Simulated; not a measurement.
# The cost of calculations on C2H8FSi2

C2H8FSi2 (SMILES C[SiH+]C[SiH2]F) has 13 atoms, and is taken here with a charge of +1 and with spin multiplicity 1. A run at the r²SCAN-D4/def2-SVP level (118 basis functions) finished in 2.6 s, on 2 threads of an Arm Neoverse V1.

Neighbour distances: Si–F 1.61 Å, Si–C 1.86 to 1.96 Å, Si–H 1.45 to 1.46 Å, C–H 1.09 Å. Single points, run with an electronic-structure code. Hardware for each run: 2 threads of an Arm Neoverse V1.

| Method | Basis | Energy (hartree) | Wall time | Notes |
| --- | --- | --- | --- | --- |
| r²SCAN-D4 | def2-SVP (118 functions) | −759.16443 | 2.6 s | no search from other starts |
| HF | STO-3G (41 functions) | −748.57638 | 0.20 s |  |

No ratio is drawn from the two times, since the runs differ in settings.

The r²SCAN-D4/def2-SVP run was launched with `dft run input.yaml --threads 2 --pin off --max-ram 4350MiB --events-out events.jsonl --progress --plain --runs-dir runs`.

Each time is the wall time of a single run on a host shared with other jobs, which makes it rough. The times of the program are those of a development build of December 2026. Unless noted, its times include a search for a lower state from other starts. The results hold for the settings shown, and need not be converged.
